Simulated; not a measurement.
# AlBSiH5O: results and run times by method

AlBSiH5O has 9 atoms, and is taken here with a charge of +1 and with spin multiplicity 1. A run at the CCSD(T)/def2-TZVPP level (216 basis functions) needed 58 s, on 2 threads of an Arm Neoverse V2.

Neighbour distances include: Si–O 1.87 Å, B–Si 1.91 Å, Al–B 2.14 Å, Si–H 1.48 Å. Single points, computed with an electronic-structure code. Settings: def2-TZVPP (216 functions). Each run used 2 threads of an Arm Neoverse V2.
- PBE-D4: 2.5 s; energy −634.26154 hartree
- r²SCAN-D4: 4.4 s; energy −634.55606 hartree
- B3LYP-D4: 2.6 s; energy −634.73283 hartree
- PBE0-D4: 3.1 s; energy −634.31521 hartree, HOMO–LUMO gap 3.01 eV
- ωB97M-V: 10 s; energy −634.58485 hartree
- CCSD(T) (12 frozen orbitals): 58 s; energy −633.58979 hartree, correlation energy −0.58383 hartree

On like hardware and at like settings, r²SCAN-D4 took about 1.7 times as long as PBE-D4, ωB97M-V about 4.0 times and CCSD(T) about 23 times.

The CCSD(T) run was launched with `dft run in.yaml --threads 2 --pin off --events-out ev --progress --plain --max-ram 4352MiB`.

Times are wall-clock times, each measured once on a host shared with other jobs, which makes it rough. The times of the program are those of a development build of December 2026. Unless noted, its times include a search for a lower state from other starts. The results hold for the settings shown, and need not be converged.
